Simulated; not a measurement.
# What PBE and r²SCAN cost for LiAu6

The system is a crystal of composition LiAu6. A run at the r²SCAN level (7 atoms, 8×8×8 k mesh) needed 53 s, on 4 threads of an Arm Neoverse N1. Every run below took under a minute.

Cell: 7 atoms, space group Fm-3m, edges of 5.685 Å, angles of 60°, 18.56 Å³ per atom. Single points with forces and stress, run with an electronic-structure code. Settings: no spin polarisation.
- PBE (plane waves to 420 eV with PAW; 4×4×4 mesh): 2.3 s on 1 thread of an Intel Xeon Platinum 8375C (Ice Lake); no gap, pressure −0.4 GPa
- r²SCAN (plane waves to 500 eV with PAW; 8×8×8 mesh; also bands on a path, DOS, Bader charges and populations): 53 s on 4 threads of an Arm Neoverse N1; no gap, pressure −3.2 GPa

No ratio is drawn from the two times, since the runs differ in hardware and settings.

The r²SCAN run was launched with `dft run input.yaml --threads 4 --pin off --max-ram 8192MiB --backend cpu --events-out ev --progress --plain --runs-dir out`.

Times are wall-clock times, each measured once on a shared host, where other jobs can slow it. The times of the program are those of a development build of December 2026. Results belong to these settings; their convergence is not shown here.
